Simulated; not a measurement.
# CH8AlBOSi at 8 levels of theory: results, times and hardware

CH8AlBOSi has 13 atoms, and is taken here as neutral and with spin multiplicity 1. A run at the CCSD(T)/def2-TZVPP level (289 basis functions) took 3.8 min, on 4 threads of an Arm Neoverse V1. Every run below took under five minutes.

Neighbour distances include: Al–Si 2.45 Å, Al–O 1.99 Å, Al–C 1.96 Å, Al–B 2.12 Å. Single points, run with an electronic-structure code. Each run used 4 threads of an Arm Neoverse V1.

| Method | Basis | Energy (hartree) | Correlation energy (hartree) | HOMO–LUMO gap (eV) | Dipole (D) | Wall time | Notes |
| --- | --- | --- | --- | --- | --- | --- | --- |
| PBE-D4 | def2-TZVPP (289 functions) | −674.45030 | – | 2.54 | 3.14 | 3.2 s | also forces |
| r²SCAN-D4 | def2-TZVPP (289 functions) | −674.78311 | – | 3.06 | 3.17 | 6.0 s | also forces |
| B3LYP-D4 | def2-TZVPP (289 functions) | −674.99167 | – | 4.18 | 3.13 | 6.5 s | also forces |
| PBE0-D4 | def2-TZVPP (289 functions) | −674.51847 | – | 4.55 | – | 3.8 s |  |
| ωB97X-V | def2-TZVPP (289 functions) | −674.79277 | – | 8.93 | – | 9.5 s |  |
| B2PLYP | def2-TZVPP (289 functions) | −674.55990 | – | – | – | 7.5 s | 13 frozen orbitals |
| MP2 | def2-QZVPP (551 functions) | −673.72589 | −0.76986 | – | – | 32 s | 13 frozen orbitals |
| CCSD(T) | def2-TZVPP (289 functions) | −673.74533 | −0.81178 | – | – | 3.8 min | 13 frozen orbitals |

With matching settings and hardware, r²SCAN-D4/def2-TZVPP took about 1.9 times as long as PBE-D4/def2-TZVPP, and B3LYP-D4/def2-TZVPP about 2.0 times. No ratio to PBE-D4/def2-TZVPP is drawn for the other higher levels, since the runs differ in settings.

The CCSD(T)/def2-TZVPP run was launched with `dft run in.yaml --threads 4 --pin off --events-out ev --progress --plain --max-ram 10444MiB`.

Each time is the wall time of a single run on a host shared with other jobs, which makes it rough. The times of the program are those of a development build of December 2026. Unless noted, its times include a search for a lower state from other starts. Results belong to these settings; their convergence is not shown here.
